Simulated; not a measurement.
# Timings for InSiH3ClF: r²SCAN, CCSD(T) and more

InSiH3ClF (SMILES F[SiH](Cl)[InH2]) has 7 atoms, and is taken here as neutral and with spin multiplicity 1. A run at the CCSD(T)/def2-SVP level (91 basis functions) needed 9.6 s, on 1 thread of an Intel Xeon at 2.7 GHz.

Neighbour distances include: In–Si 2.58 Å, Si–Cl 2.09 Å, Si–F 1.63 Å, In–H 1.73 Å. Single points, run with an electronic-structure code. Settings: core potential. Hardware for each run: 1 thread of an Intel Xeon at 2.7 GHz.

| Method | Basis | Energy (hartree) | Correlation energy (hartree) | HOMO–LUMO gap (eV) | Dipole (D) | Wall time | Notes |
| --- | --- | --- | --- | --- | --- | --- | --- |
| PBE0 | def2-TZVPD (212 functions) | −1041.26501 | – | 5.13 | 2.02 | 17 s | also forces |
| MP2 | def2-TZVPP (207 functions) | −1039.83947 | −0.84663 | – | – | 9.0 s | 15 frozen orbitals |
| CCSD(T) | def2-SVP (91 functions) | −1039.14129 | −0.55248 | – | – | 9.6 s | 15 frozen orbitals |

No ratio to PBE0/def2-TZVPD is drawn for MP2/def2-TZVPP or CCSD(T)/def2-SVP, since the runs differ in settings.

Another geometry was used too. Neighbour distances include: In–Si 2.59 Å, Si–Cl 2.03 Å, Si–F 1.62 Å, In–H 1.76 to 1.77 Å. Single point, computed with an electronic-structure code. Settings: def2-SVP (91 functions); no search from other starts; core potential. r²SCAN-D4 took 2.5 s on 1 thread of an Intel Xeon at 2.7 GHz. Result: energy −1041.19675 hartree, HOMO–LUMO gap 3.68 eV.

The CCSD(T)/def2-SVP run was launched with `dft run input.yaml --threads 1 --pin off --max-ram 2610MiB --events-out events.jsonl --progress --plain --runs-dir runs`.

Times are wall-clock times, each measured once on a host shared with other jobs, which makes it rough. The program was a development build of December 2026, and later builds may differ in speed. Unless noted, its times include a search for a lower state from other starts. Results belong to these settings; their convergence is not shown here.
